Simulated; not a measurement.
# SiP2: results and run times by method

The system is a crystal of composition SiP2. A relaxation of cell and atoms at the r²SCAN level (6 atoms, 6×6×2 k mesh) finished in 42 s, on 1 thread of a virtual AMD Turin (Zen 5). Every run below took under a minute.

Starting cell: 6 atoms, space group P6_3/mmc, edges of 2.978, 2.978 and 11.584 Å, angles of 90°, 90° and 120°, 14.83 Å³ per atom. Relaxations of cell and atoms, run with an electronic-structure code. Settings: a 6×6×2 k mesh; no spin polarisation.
- PBE (plane waves to 420 eV with PAW): 27 s on 1 thread of an Intel Xeon Platinum 8259CL (Cascade Lake); relaxed volume 15.48 Å³/atom, no gap
- r²SCAN (plane waves to 500 eV with PAW): 42 s on 1 thread of a virtual AMD Turin (Zen 5); relaxed volume 15.53 Å³/atom, no gap

No cost ratio is given, since the runs differ in hardware and settings.

The r²SCAN run was launched with `dft run input.yaml --threads 1 --pin off --max-ram 3072MiB --backend cpu --events-out ev --progress --plain --runs-dir out`.

Times are wall-clock times, each measured once on a shared host, where other jobs can slow it. The times of the program are those of a development build of December 2026. The results hold for the settings shown, and need not be converged.
